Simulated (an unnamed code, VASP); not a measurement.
SrPdTe2: PBEsol and r²SCAN

The system is a crystal of composition SrPdTe2. A relaxation of cell and atoms at the r²SCAN+rVV10 level (8 atoms, 6×6×4 k mesh) needed 2.2 min in the unnamed code, on 4 threads of an Arm Neoverse V2.

Starting cell: 8 atoms, space group Cmcm, edges of 6.545, 6.545 and 7.940 Å, angles of 90°, 90° and 142.5°, 25.85 Å³ per atom. Relaxation of cell and atoms, computed with the unnamed code. Settings: plane waves to 500 eV with PAW; a 6×6×4 k mesh; no spin polarisation. r²SCAN+rVV10 took 2.2 min on 4 threads of an Arm Neoverse V2. Result: relaxed volume 26.69 Å³/atom, no gap.

Another cell: 8 atoms, space group Cmcm, edges of 11.238, 11.238 and 4.695 Å, angles of 90°, 90° and 156.4°, 29.62 Å³ per atom. Single point with forces and stress, run with VASP 6.6.1. Settings: plane waves to 500 eV with PAW (Pd, Sr_sv, Te); a 4×4×4 k mesh; no spin polarisation; PBEsol. Result: no gap, pressure 0.1 GPa, largest force 0.010 eV/Å.

The r²SCAN+rVV10 run was launched with:
    dft run input.yaml --threads 4 --pin off --max-ram 4608MiB --backend cpu --events-out ev --progress --plain --runs-dir out

Times are wall-clock times, each measured once on a shared host, where other jobs can slow it. The unnamed code was a development build of December 2026, and later builds may differ in speed. The results hold for the settings shown, and need not be converged.
